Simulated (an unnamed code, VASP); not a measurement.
Mg12: results and run times by method

The system is a slab of composition Mg12. A run at the r²SCAN level (12 atoms, 10×7×1 k mesh) took 57 s in the unnamed code, on 2 threads of an Intel Xeon Platinum 8259CL (Cascade Lake).

Starting cell: 12 atoms, edges of 3.194, 5.195 and 30.752 Å, angles of 90°. Relaxation of the atoms, computed with VASP 6.6.1. Settings: plane waves to 520 eV with PAW (Mg); a 10×7×1 k mesh; no spin polarisation; PBE. Result: no gap.

Another structure of this composition: 12 atoms, edges of 3.185, 5.144 and 30.713 Å, angles of 90°. Single point with forces, run with the unnamed code. Settings: plane waves to 500 eV with PAW (an earlier set); a 10×7×1 k mesh; no spin polarisation. r²SCAN took 57 s on 2 threads of an Intel Xeon Platinum 8259CL (Cascade Lake). Result: no gap, largest force 0.155 eV/Å.

The r²SCAN run was launched with:
    dft run input.yaml --threads 2 --pin off --max-ram 6144MiB --backend cpu --events-out ev --progress --plain --runs-dir out

Times are wall-clock times, each measured once on a host shared with other jobs, which makes it rough. The unnamed code was a development build of December 2026, and later builds may differ in speed. Results belong to these settings; their convergence is not shown here.
